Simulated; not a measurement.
# C4H10GeS at 3 levels of theory: results, times and hardware

C4H10GeS (SMILES [CH3][Ge]1([CH3])[CH2]C[S]1) has 16 atoms, and is taken here as neutral and with spin multiplicity 1. A run at the CCSD(T)/def2-SVP level (156 basis functions) needed 39 s, on 4 threads of an Arm Neoverse V1. Every run below took under a minute.

Neighbour distances include: Ge–S 2.26 Å, Ge–C 1.95 to 1.97 Å, C–S 1.87 Å, C–C 1.55 Å. Single points, computed with an electronic-structure code. Each run used 4 threads of an Arm Neoverse V1.

| Method | Basis | Energy (hartree) | Correlation energy (hartree) | Wall time | Notes |
| --- | --- | --- | --- | --- | --- |
| MP2 | def2-TZVPP (354 functions) | −2631.41794 | −1.13161 | 11 s | 18 frozen orbitals |
| CCSD(T) | def2-SVP (156 functions) | −2630.73276 | −1.02420 | 39 s | 18 frozen orbitals |

No cost ratio is given, since the runs differ in settings.

Another geometry was used too. Neighbour distances include: Ge–S 2.25 Å, Ge–C 2.00 to 2.01 Å, C–S 1.84 Å, C–C 1.53 Å. Single point, computed with an electronic-structure code. Settings: def2-SVP (156 functions); no search from other starts. r²SCAN-D4 took 2.3 s on 4 threads of an Arm Neoverse V1. Result: energy −2633.03192 hartree.

The CCSD(T)/def2-SVP run was launched with `dft run input.yaml --threads 4 --pin off --max-ram 7830MiB --events-out events.jsonl --progress --plain --runs-dir runs`.

Times are wall-clock times, each measured once on a shared host, where other jobs can slow it. The program was a development build of December 2026, and later builds may differ in speed. Unless noted, its times include a search for a lower state from other starts. Results belong to these settings; their convergence is not shown here.
